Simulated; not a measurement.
# C3H9NSi at 4 levels of theory: results, times and hardware

C3H9NSi (SMILES C[SiH]1CCN1) has 14 atoms, and is taken here as neutral and with spin multiplicity 1. A run at the MP2/def2-TZVPP level (292 basis functions) finished in 12 s, on 2 threads of an Intel Xeon at 2.7 GHz. Every run below took under a minute.

Neighbour distances include: Si–N 1.74 Å, Si–C 1.88 to 1.90 Å, C–N 1.47 Å, C–C 1.56 Å. Single points, computed with an electronic-structure code. Hardware for each run: 2 threads of an Intel Xeon at 2.7 GHz.

| Method | Basis | Energy (hartree) | Correlation energy (hartree) | Wall time | Notes |
| --- | --- | --- | --- | --- | --- |
| MP2 | def2-TZVPP (292 functions) | −463.16493 | −0.85182 | 12 s | 9 frozen orbitals |
| CCSD(T) | def2-SVP (119 functions) | −462.78574 | −0.77284 | 16 s | 9 frozen orbitals |

No ratio is drawn from the two times, since the runs differ in settings.

Another geometry was used too. Neighbour distances include: Si–N 1.72 Å, Si–C 1.89 to 1.91 Å, C–N 1.46 Å, C–C 1.53 Å. Single point with forces, run with an electronic-structure code. Settings: def2-QZVP (568 functions). CAM-B3LYP took 25 s on 4 threads of an Arm Neoverse V1. Result: energy −464.00147 hartree, HOMO–LUMO gap 9.02 eV, dipole 0.34 D.

Neighbour distances include: Si–N 1.72 Å, Si–C 1.89 to 1.91 Å, C–N 1.46 Å, C–C 1.53 Å. Single point, computed with an electronic-structure code. Settings: def2-SVP (119 functions); no search from other starts. r²SCAN-D4 took 2.9 s on 2 threads of an Intel Xeon at 2.7 GHz. Result: energy −463.63107 hartree.

The MP2/def2-TZVPP run was launched with `dft run input.yaml --threads 2 --pin off --max-ram 4350MiB --events-out events.jsonl --progress --plain --runs-dir runs`.

Each time is the wall time of a single run on a host shared with other jobs, which makes it rough. The times of the program are those of a development build of December 2026. Unless noted, its times include a search for a lower state from other starts. The results hold for the settings shown, and need not be converged.
